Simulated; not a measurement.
# Timings for C2HGeO: PBE0, CCSD(T) and more

C2HGeO (SMILES O=[C][CH]=[Ge]) has 5 atoms, and is taken here as neutral and with spin multiplicity 2. A run at the CCSD(T)/def2-SVP level (79 basis functions) finished in 14 s, on 1 thread of an Arm Neoverse V1. Every run below took under a minute.

Neighbour distances: Ge–C 1.95 Å, C–O 1.16 Å, C–C 1.33 Å, C–H 1.09 Å. Single points, run with an electronic-structure code. Settings: unrestricted. Hardware for each run: 1 thread of an Arm Neoverse V1.

| Method | Basis | Energy (hartree) | Correlation energy (hartree) | Dipole (D) | Wall time | Notes |
| --- | --- | --- | --- | --- | --- | --- |
| PBE0 | def2-TZVPD (177 functions) | −2228.60535 | – | 1.36 | 16 s | also forces |
| MP2 | def2-TZVPP (155 functions) | −2227.29415 | −0.73567 | – | 23 s | 12 frozen orbitals |
| CCSD(T) | def2-SVP (79 functions) | −2226.76958 | −0.65590 | – | 14 s | 12 frozen orbitals |

No ratio to PBE0/def2-TZVPD is drawn for MP2/def2-TZVPP or CCSD(T)/def2-SVP, since the runs differ in settings.

The CCSD(T)/def2-SVP run was launched with `dft run input.yaml --threads 1 --pin off --max-ram 2610MiB --events-out events.jsonl --progress --plain --runs-dir runs`.

Times are wall-clock times, each measured once on a shared host, where other jobs can slow it. The program was a development build of December 2026, and later builds may differ in speed. Unless noted, its times include a search for a lower state from other starts. The results hold for the settings shown, and need not be converged.
